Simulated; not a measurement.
# What LDA and r²SCAN cost for NaTiSe2

The system is a crystal of composition NaTiSe2. A run at the r²SCAN+SOC level (4 atoms, 6×6×6 k mesh) finished in 7.6 min, on 2 threads of an Arm Neoverse V1, building on an earlier run. Every run below took under ten minutes.

Cell: 4 atoms, space group R-3m, edges of 7.400 Å, angles of 30.4°, 23.05 Å³ per atom. Single point with forces, stress and populations, computed with an electronic-structure code. Settings: plane waves to 420 eV with PAW; a 6×6×6 k mesh; spin-polarised; total moment held. LDA+U (U = 2 eV on Ti) took 8.5 s on 2 threads of an Arm Neoverse N1. Result: no gap, pressure −6.1 GPa, largest force 0.153 eV/Å.

Another cell: 4 atoms, space group R-3m, edges of 3.611, 3.611 and 7.439 Å, angles of 76°, 90° and 60°, 20.16 Å³ per atom. Single point with forces, stress, bands on a path, DOS, Bader charges, populations and fields on a grid, computed with an electronic-structure code. Settings: plane waves to 500 eV with fully relativistic PAW; a 6×6×6 k mesh; noncollinear spin; symmetry off; started from an earlier run. r²SCAN+SOC took 7.6 min on 2 threads of an Arm Neoverse V1. Result: no gap, pressure 12.9 GPa, largest force 3.589 eV/Å.

The forces show that the atoms are well away from equilibrium.

The r²SCAN+SOC run was launched with `dft run input.yaml --threads 2 --pin off --max-ram 5120MiB --backend cpu --events-out ev --progress --plain --runs-dir out`.

Each time is the wall time of a single run on a host shared with other jobs, which makes it rough. The times of the program are those of a development build of December 2026. The results hold for the settings shown, and need not be converged.
